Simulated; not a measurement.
# The cost of calculations on C6H6FN

C6H6FN (SMILES C=Cc1ccc(F)[nH]1) has 14 atoms, and is taken here as neutral and with spin multiplicity 1. A run at the CCSD(T)/def2-SVP level (142 basis functions) finished in 79 s, on 2 threads of an Arm Neoverse V1. Every run below took under five minutes.

Neighbour distances include: C–F 1.32 Å, C–N 1.35 to 1.38 Å, C–C 1.34 to 1.44 Å, N–H 1.01 Å. Single points, run with an electronic-structure code. Each one ran with 2 threads of an Arm Neoverse V1.

| Method | Basis | Energy (hartree) | Correlation energy (hartree) | Wall time | Notes |
| --- | --- | --- | --- | --- | --- |
| MP2 | def2-TZVPP (332 functions) | −386.09431 | −1.39895 | 25 s | 8 frozen orbitals |
| CCSD(T) | def2-SVP (142 functions) | −385.47434 | −1.21789 | 79 s | 8 frozen orbitals |

No ratio is drawn from the two times, since the runs differ in settings.

Another geometry was used too. Neighbour distances include: C–F 1.34 Å, C–N 1.35 to 1.37 Å, C–C 1.33 to 1.44 Å, N–H 1.01 Å. Single point, run with an electronic-structure code. Settings: def2-SVP (142 functions); no search from other starts. r²SCAN-D4 took 3.9 s on 2 threads of an Arm Neoverse V1. Result: energy −386.31227 hartree, HOMO–LUMO gap 3.66 eV.

The CCSD(T)/def2-SVP run was launched with `dft run input.yaml --threads 2 --pin off --max-ram 5220MiB --events-out events.jsonl --progress --plain --runs-dir runs`.

Times are wall-clock times, each measured once on a shared host, where other jobs can slow it. The program was a development build of December 2026, and later builds may differ in speed. Unless noted, its times include a search for a lower state from other starts. The results hold for the settings shown, and need not be converged.
